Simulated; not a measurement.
# Timings for W17BiSe35: PBE, HSE06 and more

The system is a supercell of composition W17BiSe35. A run at the HSE06 level (53 atoms, 1×1×1 shifted k mesh) took 3.0 min, on one NVIDIA H100 GPU and 2 threads of an AMD EPYC 7R13 (Zen 3), building on an earlier run. Every run below took under five minutes.

Cell: 53 atoms, edges of 9.750, 9.750 and 12.826 Å, angles of 90°, 90° and 120°, 19.92 Å³ per atom. Single points with forces, run with an electronic-structure code. Settings: a 1×1×1 shifted k mesh; spin-polarised; total moment held. Hardware for each run: one NVIDIA H100 GPU and 2 threads of an AMD EPYC 7R13 (Zen 3).

| Method | Basis | Gap (eV) | Largest force (eV/Å) | Net moment (μB) | Wall time | Notes |
| --- | --- | --- | --- | --- | --- | --- |
| LDA | PAW (an earlier set), 420 eV | 0.13 | 0.535 | 1.00 | 8.2 s |  |
| PBE | PAW (an earlier set), 550 eV | 0.21 | 0.010 | 1.00 | 6.9 s |  |
| r²SCAN | PAW (an earlier set), 500 eV | 0.32 | 0.444 | 1.00 | 12 s |  |
| HSE06 | PAW (an earlier set), 420 eV | – | 0.654 | – | 3.0 min | started from an earlier run; also populations, field gradients and analysis of states |

No ratio to PBE is drawn for r²SCAN or HSE06, since the runs differ in settings. At one k point in this cell, the results of HSE06 may be off.

Times are wall-clock times, each measured once on a host shared with other jobs, which makes it rough. Other jobs may have used the GPU too. The times of the program are those of a development build of December 2026. With spin, its times can include a search for a lower state. Gaps lie between the cell's highest filled and lowest empty level on the k mesh. The 1×1×1 mesh is coarse, and a denser one would cost more. Results belong to these settings; their convergence is not shown here.
